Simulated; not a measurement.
# Timings for CH4F2MoO3: r²SCAN, CCSD(T) and more

CH4F2MoO3 has 11 atoms, and is taken here as neutral and with spin multiplicity 1. A run at the CCSD(T)/def2-SVP level (135 basis functions) finished in 1.9 min, on 2 threads of an Arm Neoverse V1. Every run below took under five minutes.

Neighbour distances include: Mo–F 1.85 to 1.86 Å, Mo–O 1.65 to 1.83 Å, C–O 1.37 to 1.40 Å, Mo–H 1.68 Å. Single points, computed with an electronic-structure code. Settings: core potential. Each run used 2 threads of an Arm Neoverse V1.
- MP2 (def2-TZVPP, 298 functions; 6 frozen orbitals): 17 s; energy −533.45868 hartree, correlation energy −1.99988 hartree
- CCSD(T) (def2-SVP, 135 functions; 6 frozen orbitals): 1.9 min; energy −532.38993 hartree, correlation energy −1.54785 hartree

No ratio is drawn from the two times, since the runs differ in settings.

Another geometry was used too. Neighbour distances include: Mo–F 1.78 to 1.81 Å, Mo–O 1.65 to 1.73 Å, C–O 1.38 Å, Mo–H 1.61 Å. Single point, computed with an electronic-structure code. Settings: def2-SVP (135 functions); no search from other starts; core potential. r²SCAN-D4 took 4.2 s on 2 threads of an Arm Neoverse V1. Result: energy −533.65728 hartree, HOMO–LUMO gap 3.47 eV.

The CCSD(T)/def2-SVP run was launched with `dft run input.yaml --threads 2 --pin off --max-ram 6090MiB --events-out events.jsonl --progress --plain --runs-dir runs`.

Each time is the wall time of a single run on a shared host, where other jobs can slow it. The times of the program are those of a development build of December 2026. Unless noted, its times include a search for a lower state from other starts. Results belong to these settings; their convergence is not shown here.
